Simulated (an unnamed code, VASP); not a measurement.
Cd5Te5 at 2 levels of theory: results, times and hardware

The system is a slab of composition Cd5Te5. A run at the HSE06 level (10 atoms, 4×4×1 k mesh) finished in 15 min in the unnamed code, on 4 threads of an Intel Xeon at 2.3 GHz.

Cell: 10 atoms, edges of 6.491, 4.590 and 25.590 Å, angles of 90°. Single point, computed with the unnamed code. Settings: plane waves to 420 eV with PAW (an earlier set); a 4×4×1 k mesh; no spin polarisation. HSE06 took 15 min on 4 threads of an Intel Xeon at 2.3 GHz. Result: gap 2.15 eV.

Another structure of this composition, at the start: 10 atoms, edges of 6.410, 4.533 and 25.065 Å, angles of 90°. Relaxation of the atoms, run with VASP 6.6.1. Settings: plane waves to 520 eV with PAW (Cd, Te); a 4×6×1 k mesh; no spin polarisation; PBEsol, with 8 MPI ranks on an Intel Xeon Platinum 8259CL (Cascade Lake). Result: gap 1.27 eV.

The HSE06 run was launched with:
    dft run input.yaml --threads 4 --pin off --max-ram 7168MiB --backend cpu --events-out ev --progress --plain --runs-dir out

Times are wall-clock times, each measured once on a host shared with other jobs, which makes it rough. The times of the unnamed code are those of a development build of December 2026. Gaps lie between the cell's highest filled and lowest empty level on the k mesh. The results hold for the settings shown, and need not be converged.
